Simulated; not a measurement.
# What r²SCAN and PBE0 cost for CH6NOS

CH6NOS (SMILES [NH3+]C(O)S) has 10 atoms, and is taken here with a charge of +1 and with spin multiplicity 3, which need not be its ground state. A run at the PBE0/def2-TZVPD level (214 basis functions) took 15 s, on 1 thread of an Intel Xeon Platinum 8488C (Sapphire Rapids). Every run below took under a minute.

Neighbour distances include: C–S 1.82 Å, C–O 1.38 Å, C–N 1.54 Å, S–H 1.35 Å. Single point, run with an electronic-structure code. Settings: def2-TZVPD (214 functions); unrestricted. PBE0 took 15 s on 1 thread of an Intel Xeon Platinum 8488C (Sapphire Rapids). Result: energy −569.18885 hartree.

Another geometry was used too. Neighbour distances include: C–S 1.86 Å, C–O 1.36 Å, C–N 1.52 Å, S–H 1.33 Å. Single point, computed with an electronic-structure code. Settings: def2-SVP (90 functions); unrestricted; no search from other starts. r²SCAN-D4 took 2.9 s on 1 thread of an Intel Xeon Platinum 8488C (Sapphire Rapids). Result: energy −569.04638 hartree.

The PBE0/def2-TZVPD run was launched with `dft run input.yaml --threads 1 --pin off --max-ram 2610MiB --events-out events.jsonl --progress --plain --runs-dir runs`.

Each time is the wall time of a single run on a shared host, where other jobs can slow it. The times of the program are those of a development build of December 2026. Unless noted, its times include a search for a lower state from other starts. Results belong to these settings; their convergence is not shown here.
